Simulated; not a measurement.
Timings for C8Nb: PBE, CCSD(T) and more

C8Nb has 9 atoms, and is taken here with a charge of +1 and with spin multiplicity 1. A run at the CCSD(T)/def2-SVP level (143 basis functions) finished in 57 s, on 4 threads of an Intel Xeon at 2.6 GHz, building on an earlier run. Every run below took under a minute.

Neighbour distances: Nb–C 1.87 to 1.88 Å, C–C 1.28 to 1.32 Å. Single points, run with an electronic-structure code. Settings: no search from other starts; core potential; started from an earlier run. Each run used 4 threads of an Intel Xeon at 2.6 GHz.

Method     Basis                      Energy (hartree)  Correlation energy (hartree)  HOMO–LUMO gap (eV)  Wall time  Notes
PBE-D4     def2-TZVP (288 functions)  −360.86486        –                             0.80                3.1 s      also forces
revPBE-D4  def2-TZVP (288 functions)  −361.23340        –                             0.86                2.7 s
r²SCAN-D4  def2-TZVP (288 functions)  −361.04657        –                             1.17                4.5 s
LC-ωPBE    def2-TZVP (288 functions)  −360.81475        –                             6.13                8.5 s
PBE0-D4    def2-TZVP (288 functions)  −360.78178        –                             2.35                4.2 s
ωB97X-V    def2-TZVP (288 functions)  −360.97957        –                             5.81                28 s
MP2        def2-TZVP (288 functions)  −360.17222        −1.54075                      –                   31 s       8 frozen orbitals
CCSD(T)    def2-SVP (143 functions)   −359.64375        −1.37352                      –                   57 s       8 frozen orbitals

No ratio to PBE-D4/def2-TZVP is drawn for the higher levels, since the runs differ in settings.

The CCSD(T)/def2-SVP run was launched with:
    dft run in.yaml --threads 4 --pin off --events-out ev --progress --plain --max-ram 4787MiB

Each time is the wall time of a single run on a shared host, where other jobs can slow it. The times of the program are those of a development build of December 2026. The results hold for the settings shown, and need not be converged.
